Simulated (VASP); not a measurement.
# Timings for BaZn3: LDA, r²SCAN and more

The system is a crystal of composition BaZn3. A relaxation of cell and atoms at the r²SCAN level (4 atoms, 4×4×4 k mesh) finished in 9.3 min in VASP, with 1 MPI rank on an AMD EPYC (Zen 5). Every run below took under ten minutes.

Starting cell: 4 atoms, space group Pm-3m, edges of 5.080 Å, angles of 90°, 32.77 Å³ per atom. Relaxations of cell and atoms, computed with VASP 6.6.1. Settings: no spin polarisation. Each one ran with 1 MPI rank on an AMD EPYC (Zen 5).

| Method | Basis | k mesh | Relaxed volume (Å³/atom) | Gap (eV) | Wall time |
| --- | --- | --- | --- | --- | --- |
| LDA | PAW (Ba_sv, Zn), 500 eV | 5×5×5 | 23.69 | none | 90 s |
| PBEsol | PAW (Ba_sv, Zn), 500 eV | 9×9×9 | 25.07 | none | 6.0 min |
| r²SCAN | PAW (Ba_sv, Zn), 550 eV | 4×4×4 | 27.25 | none | 9.3 min |

No ratio to LDA is drawn for r²SCAN, since the runs differ in settings. The time of r²SCAN includes a first relaxation with PBE, which took 3.2 min.

Each step of the r²SCAN run was launched with `mpirun -np 1 vasp_std > vasp.out`.

Times are wall-clock times, each measured once on a host shared with other jobs, which makes it rough. The results hold for the settings shown, and need not be converged.
